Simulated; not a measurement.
# C3H5FGaN: results and run times by method

C3H5FGaN (SMILES [CH3][GaH][CH](F)C#N) has 11 atoms, and is taken here as neutral and with spin multiplicity 1. A run at the CCSD(T)/def2-SVP level (127 basis functions) took 26 s, on 2 threads of an Intel Xeon Platinum 8259CL (Cascade Lake). Every run below took under a minute.

Neighbour distances include: Ga–C 1.95 to 2.03 Å, C–F 1.42 Å, C–N 1.17 Å, C–C 1.44 Å. Single points, run with an electronic-structure code. Hardware for each run: 2 threads of an Intel Xeon Platinum 8259CL (Cascade Lake).
- MP2 (def2-TZVPP, 273 functions; 14 frozen orbitals): 13 s; energy −2194.87848 hartree, correlation energy −1.15827 hartree
- CCSD(T) (def2-SVP, 127 functions; 14 frozen orbitals): 26 s; energy −2194.16616 hartree, correlation energy −1.01546 hartree

No cost ratio is given, since the runs differ in settings.

Another geometry was used too. Neighbour distances include: Ga–C 2.02 to 2.07 Å, C–F 1.48 Å, C–N 1.15 Å, C–C 1.42 Å. Single point, computed with an electronic-structure code. Settings: def2-SVP (127 functions); no search from other starts. r²SCAN-D4 took 2.5 s on 2 threads of an Intel Xeon Platinum 8259CL (Cascade Lake). Result: energy −2196.11725 hartree, HOMO–LUMO gap 4.96 eV.

The CCSD(T)/def2-SVP run was launched with `dft run input.yaml --threads 2 --pin off --max-ram 5220MiB --events-out events.jsonl --progress --plain --runs-dir runs`.

Each time is the wall time of a single run on a shared host, where other jobs can slow it. The times of the program are those of a development build of December 2026. Unless noted, its times include a search for a lower state from other starts. Results belong to these settings; their convergence is not shown here.
